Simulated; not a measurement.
# Sn23SiO48 at 2 levels of theory: results, times and hardware

The system is a supercell of composition Sn23SiO48. A run at the HSE06 level (72 atoms, 1×1×1 shifted k mesh) needed 9.9 min, on 7 threads of an Arm Neoverse V2.

Cell: 72 atoms, edges of 9.538, 9.538 and 9.636 Å, angles of 90°, 12.18 Å³ per atom. Single point with forces, populations and analysis of states, run with an electronic-structure code. Settings: plane waves to 420 eV with PAW; a 1×1×1 shifted k mesh; no spin polarisation; symmetry off. HSE06 took 9.9 min on 7 threads of an Arm Neoverse V2. Result: gap 3.76 eV, largest force 0.123 eV/Å.

Starting cell: 72 atoms, edges of 9.538, 9.538 and 9.636 Å, angles of 90°, 12.18 Å³ per atom. Its atoms' positions may differ from those above. Relaxation of the atoms, computed with an electronic-structure code. Further output: populations. Settings: plane waves to 420 eV with PAW; a 1×1×1 shifted k mesh; no spin polarisation; symmetry off. PBEsol took 2.7 min on 7 threads of an Arm Neoverse V2. Result: gap 2.00 eV.

The HSE06 run was launched with `dft run in.yaml --threads 7 --pin off --max-ram 13300MiB --runs-dir r --events-out ev --progress --plain`.

Times are wall-clock times, each measured once on a host shared with other jobs, which makes it rough. The program was a development build of December 2026, and later builds may differ in speed. Gaps lie between the cell's highest filled and lowest empty level on the k mesh. The results hold for the settings shown, and need not be converged.
